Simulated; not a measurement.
# How long does r²SCAN take for C2NZn?

C2NZn has 4 atoms, and is taken here with a charge of −1 and with spin multiplicity 1. A run at the r²SCAN-D4/def2-SVPD level (94 basis functions) took 2.5 s, on 1 thread of an Arm Neoverse V2. Every run below took under ten seconds.

Neighbour distances: Zn–C 1.97 Å, C–N 1.23 to 1.30 Å. Single points, run with an electronic-structure code. Hardware for each run: 1 thread of an Arm Neoverse V2.

| Method | Basis | Energy (hartree) | Wall time | Notes |
| --- | --- | --- | --- | --- |
| r²SCAN-D4 | def2-SVPD (94 functions) | −1909.77549 | 2.5 s | no search from other starts |
| HF | STO-3G (33 functions) | −1885.50966 | 1.0 s |  |

No ratio is drawn from the two times, since the runs differ in settings.

The r²SCAN-D4/def2-SVPD run was launched with `dft run input.yaml --threads 1 --pin off --max-ram 2610MiB --events-out events.jsonl --progress --plain --runs-dir runs`.

Times are wall-clock times, each measured once on a host shared with other jobs, which makes it rough. The times of the program are those of a development build of December 2026. Unless noted, its times include a search for a lower state from other starts. The results hold for the settings shown, and need not be converged.
